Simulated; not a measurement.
# What r²SCAN and HSE06 cost for LiSi64

The system is a supercell of composition LiSi64 with a charge of −1 per cell. A run at the HSE06 level (65 atoms, 1×1×1 shifted k mesh) finished in 23 s, on one NVIDIA GB200 GPU and 8 threads of an Arm Neoverse V2. Every run below took under a minute.

Cell: 65 atoms, edges of 10.866 Å, angles of 90°, 19.74 Å³ per atom. Single points with forces, populations and analysis of states, run with an electronic-structure code. Settings: a 1×1×1 shifted k mesh; spin-polarised; symmetry off. Each run used one NVIDIA GB200 GPU and 8 threads of an Arm Neoverse V2.

| Method | Basis | Gap (eV) | Largest force (eV/Å) | Net moment (μB) | Wall time |
| --- | --- | --- | --- | --- | --- |
| r²SCAN | PAW, 500 eV | 0.06 | 0.080 | 1.98 | 4.9 s |
| HSE06 | PAW, 420 eV | – | 0.088 | – | 23 s |

No ratio is drawn from the two times, since the runs differ in settings. At one k point in this cell, the results of HSE06 may be off.

The HSE06 run was launched with `dft run in.yaml --threads 8 --pin off --max-ram 118750MiB --runs-dir r --events-out ev --progress --plain --backend cuda --devices 0, --max-vram 170GiB`.

Times are wall-clock times, each measured once on a shared host, where other jobs can slow it. Other jobs may have used the GPU too. The program was a development build of December 2026, and later builds may differ in speed. With spin, its times can include a search for a lower state. Gaps lie between the cell's highest filled and lowest empty level on the k mesh. The results hold for the settings shown, and need not be converged.
